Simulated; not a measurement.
# How long does CCSD(T) take for SnSiNH3Cl?

SnSiNH3Cl (SMILES Cl[SiH2][NH][Sn]) has 7 atoms, and is taken here as neutral and with spin multiplicity 2. A run at the CCSD(T)/def2-SVP level (91 basis functions) took 23 s, on 2 threads of an AMD EPYC 7R43 (Zen 3). Every run below took under a minute.

Neighbour distances include: Sn–N 2.07 Å, Si–Cl 2.08 Å, Si–N 1.72 Å, Si–H 1.49 Å. Single points, run with an electronic-structure code. Settings: unrestricted; core potential. Each run used 2 threads of an AMD EPYC 7R43 (Zen 3).
- PBE0 (def2-TZVPD, 209 functions; also forces): 20 s; energy −1020.34157 hartree, dipole 2.40 D
- MP2 (def2-TZVPP, 207 functions; 15 frozen orbitals): 27 s; energy −1018.93050 hartree, correlation energy −0.80805 hartree
- CCSD(T) (def2-SVP, 91 functions; 15 frozen orbitals): 23 s; energy −1018.31226 hartree, correlation energy −0.53029 hartree

No ratio to PBE0/def2-TZVPD is drawn for MP2/def2-TZVPP or CCSD(T)/def2-SVP, since the runs differ in settings.

The CCSD(T)/def2-SVP run was launched with `dft run input.yaml --threads 2 --pin off --max-ram 4350MiB --events-out events.jsonl --progress --plain --runs-dir runs`.

Each time is the wall time of a single run on a host shared with other jobs, which makes it rough. The program was a development build of December 2026, and later builds may differ in speed. Unless noted, its times include a search for a lower state from other starts. The results hold for the settings shown, and need not be converged.
